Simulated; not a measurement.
# How long does CCSD(T) take for Cu2H2?

Cu2H2 has 4 atoms, and is taken here with a charge of +1 and with spin multiplicity 4, which need not be its ground state. A run at the CCSD(T)/def2-TZVPP level (156 basis functions) finished in 1.7 min, on 2 threads of an Arm Neoverse V2, building on an earlier run. Every run below took under five minutes.

Neighbour distances: Cu–Cu 2.56 Å, Cu–H 1.57 to 2.03 Å. Single points, run with an electronic-structure code. Settings: unrestricted; no search from other starts. Each run used 2 threads of an Arm Neoverse V2.

| Method | Basis | Energy (hartree) | Correlation energy (hartree) | Wall time | Notes |
| --- | --- | --- | --- | --- | --- |
| LDA | def2-TZVP (102 functions) | −3276.25328 | – | 1.4 s | started from an earlier run |
| PBE-D4 | def2-TZVP (102 functions) | −3281.32360 | – | 2.6 s | started from an earlier run |
| r²SCAN-D4 | def2-TZVP (102 functions) | −3281.78677 | – | 8.5 s | started from an earlier run |
| HF | STO-3G (38 functions) | −3241.88449 | – | 0.60 s |  |
| B3LYP-D4 | def2-TZVP (102 functions) | −3281.90837 | – | 4.9 s | started from an earlier run |
| BHLYP-D4 | def2-TZVP (102 functions) | −3281.70040 | – | 9.0 s | started from an earlier run |
| HSE06-D4 | def2-TZVP (102 functions) | −3281.30995 | – | 5.5 s | started from an earlier run |
| MP2 | def2-TZVP (102 functions) | −3279.38166 | −0.66843 | 2.4 s | 18 frozen orbitals; started from an earlier run |
| RPA@PBE | def2-TZVP (102 functions) | −3279.62950 | −1.16786 | 3.6 s | 18 frozen orbitals; started from an earlier run |
| CCSD(T) | def2-TZVPP (156 functions) | −3279.54607 | −0.82486 | 1.7 min | 18 frozen orbitals; started from an earlier run |

No ratio to PBE-D4/def2-TZVP is drawn for the higher levels, because of different settings or a start from an earlier run. ⟨S²⟩ of the unrestricted determinant reaches 5.66, against 3.75 for a pure spin state. The T1 diagnostic reaches 0.068, so coupled cluster is less dependable here than usual.

The CCSD(T)/def2-TZVPP run was launched with `dft run in.yaml --threads 2 --pin off --events-out ev --progress --plain --max-ram 4352MiB`.

Each time is the wall time of a single run on a shared host, where other jobs can slow it. The program was a development build of December 2026, and later builds may differ in speed. The results hold for the settings shown, and need not be converged.
